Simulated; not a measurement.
# How long does CCSD(T) take for RuAl6?

RuAl6 has 7 atoms, and is taken here as neutral and with spin multiplicity 1. A run at the CCSD(T)/def2-SVP level (139 basis functions) needed 19 s, on 4 threads of an AMD EPYC 7R43 (Zen 3), building on an earlier run.

Neighbour distances: Ru–Al 2.36 Å, Al–Al 2.54 to 3.02 Å. Single points, run with an electronic-structure code. Settings: no search from other starts; core potential; started from an earlier run. Each one ran with 4 threads of an AMD EPYC 7R43 (Zen 3).

| Method | Basis | Energy (hartree) | Correlation energy (hartree) | HOMO–LUMO gap (eV) | Dipole (D) | Wall time | Notes |
| --- | --- | --- | --- | --- | --- | --- | --- |
| PBE-D4 | def2-TZVP (262 functions) | −1548.87345 | – | 0.43 | 0.07 | 4.8 s | also forces |
| B97M-V | def2-TZVP (262 functions) | −1549.22422 | – | 0.60 | – | 14 s |  |
| r²SCAN-D4 | def2-TZVP (262 functions) | −1549.48559 | – | 0.56 | – | 8.5 s |  |
| PBE0-D4 | def2-TZVP (262 functions) | −1548.91399 | – | 1.69 | – | 11 s |  |
| ωB97M-V | def2-TZVP (262 functions) | −1549.38286 | – | 4.81 | – | 20 s |  |
| CCSD(T) | def2-SVP (139 functions) | −1545.94331 | −0.93997 | – | – | 19 s | 30 frozen orbitals |

No ratio to PBE-D4/def2-TZVP is drawn for the higher levels, since the runs differ in settings. The T1 diagnostic reaches 0.066, so coupled cluster is less dependable here than usual.

The CCSD(T)/def2-SVP run was launched with `dft run in.yaml --threads 4 --pin off --events-out ev --progress --plain --max-ram 4787MiB`.

Times are wall-clock times, each measured once on a shared host, where other jobs can slow it. The program was a development build of December 2026, and later builds may differ in speed. Results belong to these settings; their convergence is not shown here.
